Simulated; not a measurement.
# Timings for GePNH: PBE, CCSDT(Q) and more

GePNH has 4 atoms, and is taken here with a charge of +1 and with spin multiplicity 3, which need not be its ground state. A run at the CCSDT(Q)/cc-pVDZ level (64 basis functions) needed 2.2 min, on 1 thread of an Arm Neoverse V2.

Neighbour distances: Ge–P 2.34 Å, P–N 1.54 Å, N–H 1.01 Å. Single points, run with an electronic-structure code. Each one ran with 1 thread of an Arm Neoverse V2.

| Method | Basis | Energy (hartree) | Correlation energy (hartree) | Wall time | Notes |
| --- | --- | --- | --- | --- | --- |
| PBE | cc-pVDZ (64 functions) | −2472.79785 | – | 7.0 s | unrestricted |
| r²SCAN | cc-pVDZ (64 functions) | −2473.25417 | – | 18 s | unrestricted |
| HF | cc-pVDZ (64 functions) | −2470.78372 | – | 11 s | unrestricted |
| HSE06 | cc-pVDZ (64 functions) | −2472.85888 | – | 9.0 s | unrestricted |
| PBE0 | cc-pVDZ (64 functions) | −2472.86670 | – | 4.8 s | unrestricted |
| ωB97M-V | cc-pVDZ (64 functions) | −2473.17032 | – | 23 s | unrestricted |
| B2PLYP | cc-pVDZ (64 functions) | −2472.72510 | – | 7.0 s | 20 frozen orbitals; unrestricted |
| RPA@PBE | cc-pVDZ (64 functions) | −2471.28251 | −0.54798 | 10 s | 20 frozen orbitals; unrestricted |
| CCSD | cc-pVDZ (64 functions) | −2471.14210 | −0.35837 | 64 s | 15 frozen orbitals; unrestricted |
| CCSD(T) | cc-pVDZ (64 functions) | −2471.14181 | −0.35809 | 43 s | 20 frozen orbitals; unrestricted |
| CCSDT | STO-3G (33 functions) | −2442.87605 | −0.17970 | 46 s | no frozen orbitals; restricted open-shell; no search from other starts |
| CCSDT(Q) | cc-pVDZ (64 functions) | −2471.14649 | −0.36276 | 2.2 min | 20 frozen orbitals; unrestricted |

No ratio to PBE/cc-pVDZ is drawn for the higher levels, because of different settings or searches for a lower state. ⟨S²⟩ of the unrestricted determinant reaches 2.31, against 2.00 for a pure spin state. CCSDT(Q)/cc-pVDZ lies 4.68 millihartree below CCSD(T)/cc-pVDZ. The T1 diagnostic reaches 0.058, so coupled cluster is less dependable here than usual.

The CCSDT(Q)/cc-pVDZ run was launched with `dft run in.yaml --threads 1 --pin off --events-out ev --progress --plain --max-ram 2393MiB`.

Times are wall-clock times, each measured once on a host shared with other jobs, which makes it rough. The program was a development build of December 2026, and later builds may differ in speed. Unless noted, its times include a search for a lower state from other starts. The results hold for the settings shown, and need not be converged.
